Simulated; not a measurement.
# The cost of calculations on TiGe40H24O8Cl4

The system is a slab of composition TiGe40H24O8Cl4. A run at the HSE06-D3(BJ) level (77 atoms, 1×1×1 k mesh) took 14 s, on one NVIDIA H100 GPU and 4 threads of an AMD EPYC 7R13 (Zen 3).

Cell: 77 atoms, edges of 11.316, 11.316 and 24.327 Å, angles of 90°. Single points, run with an electronic-structure code. Settings: a 1×1×1 k mesh; no spin polarisation. Each one ran with one NVIDIA H100 GPU and 4 threads of an AMD EPYC 7R13 (Zen 3).
- PBE-D3(BJ) (plane waves to 420 eV with PAW; also forces): 2.6 s; gap 1.25 eV, largest force 0.249 eV/Å
- r²SCAN+rVV10 (plane waves to 500 eV with PAW; also forces): 15 s; gap 1.51 eV, largest force 0.596 eV/Å
- HSE06-D3(BJ) (plane waves to 420 eV with PAW): 14 s; gap 1.99 eV

No ratio to PBE-D3(BJ) is drawn for r²SCAN+rVV10 or HSE06-D3(BJ), since the runs differ in settings. From PBE-D3(BJ) to HSE06-D3(BJ) the gap goes from 1.25 to 1.99 eV.

Times are wall-clock times, each measured once on a shared host, where other jobs can slow it. Other jobs may have used the GPU too. The times of the program are those of a development build of December 2026. Gaps lie between the cell's highest filled and lowest empty level on the k mesh. Results belong to these settings; their convergence is not shown here.
